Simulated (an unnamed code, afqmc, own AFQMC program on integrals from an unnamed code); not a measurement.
AlNH2: results and run times by method

AlNH2 has 4 atoms, and is taken here as neutral and with spin multiplicity 3, which need not be its ground state. A run at the AFQMC/HF/cc-pVTZ level (92 basis functions) finished in afqmc, on one NVIDIA H100 GPU and 2 threads of an AMD EPYC 7R13 (Zen 3), building on an earlier run.

Neighbour distances: Al–N 1.80 Å, N–H 1.01 Å. Single points, run with the unnamed code.

Method    Basis                        Energy (hartree)  Correlation energy (hartree)  Wall time  Hardware                                            Notes
PBE       cc-pVDZ (42 functions)       −298.09474        –                             3.4 s      1 thread, AMD EPYC 7R13 (Zen 3)                     unrestricted
r²SCAN    cc-pVDZ (42 functions)       −298.24596        –                             3.3 s      1 thread, AMD EPYC 7R13 (Zen 3)                     unrestricted
HF        cc-pVDZ (42 functions)       −297.48096        –                             0.46 s     1 thread, AMD EPYC 7R13 (Zen 3)                     unrestricted
B3LYP     cc-pVDZ (42 functions)       −298.31763        –                             1.5 s      1 thread, AMD EPYC 7R13 (Zen 3)                     unrestricted
PBE0      cc-pVDZ (42 functions)       −298.12290        –                             1.7 s      1 thread, AMD EPYC 7R13 (Zen 3)                     unrestricted
ωB97M-V   cc-pVDZ (42 functions)       −298.24955        –                             4.5 s      1 thread, AMD EPYC 7R13 (Zen 3)                     unrestricted
B2PLYP    cc-pVDZ (42 functions)       −298.12263        –                             1.4 s      1 thread, AMD EPYC 7R13 (Zen 3)                     6 frozen orbitals; unrestricted
RPA@PBE   cc-pVDZ (42 functions)       −297.81485        −0.35170                      3.8 s      1 thread, AMD EPYC 7R13 (Zen 3)                     6 frozen orbitals; unrestricted
CCSD(T)   cc-pVDZ (42 functions)       −297.70684        −0.22588                      3.3 s      1 thread, AMD EPYC 7R13 (Zen 3)                     6 frozen orbitals; unrestricted
CCSD(T)   def2-QZVPPD (205 functions)  −297.81749        −0.29341                      15 s       1 × NVIDIA H100 + 1 thread, AMD EPYC 7R13 (Zen 3)   6 frozen orbitals; unrestricted
CCSDT(Q)  cc-pVDZ (42 functions)       −297.70810        −0.22713                      15 s       1 thread, AMD EPYC 7R13 (Zen 3)                     6 frozen orbitals; unrestricted
CCSDTQ    6-31G (26 functions)         −297.58037        −0.14480                      27 s       1 × NVIDIA H100 + 2 threads, AMD EPYC 7R13 (Zen 3)  6 frozen orbitals; unrestricted
full CI   6-31G (26 functions)         −297.58036        –                             24 s       1 × NVIDIA H100 + 2 threads, AMD EPYC 7R13 (Zen 3)  6 frozen orbitals; restricted open-shell

No ratio to PBE/cc-pVDZ is drawn for the higher levels, because of different hardware or settings or searches for a lower state. CCSDT(Q)/cc-pVDZ lies 1.26 millihartree below CCSD(T)/cc-pVDZ.

The geometry is the same as above. Single point, computed with afqmc (an in-house AFQMC program). Settings: cc-pVTZ (92 functions); unrestricted; 10 correlated electrons; integrals made beforehand; AFQMC/HF (phaseless, with the HF trial state; statistical error 0.92 millihartree) on one NVIDIA H100 GPU and 2 threads of an AMD EPYC 7R13 (Zen 3). Result: energy −297.79160 hartree.

The AFQMC/HF/cc-pVTZ run was launched with:
    afqmc ham --method phaseless --trial hf --walkers 600 --populations 10 --least-time 40 --time-step 0.005 --steps-per-block 20 --equilibration-blocks 112 --max-blocks 4000 --target-error 0.0009500000000000001 --factor-cut 1e-05 --start spin_pure --seed 4423 --taylor-order 6

Each time is the wall time of a single run on a shared host, where other jobs can slow it. Other jobs may have used the GPU too. The unnamed code was a development build of December 2026, and later builds may differ in speed. Unless noted, its times include a search for a lower state from other starts. Results belong to these settings; their convergence is not shown here.
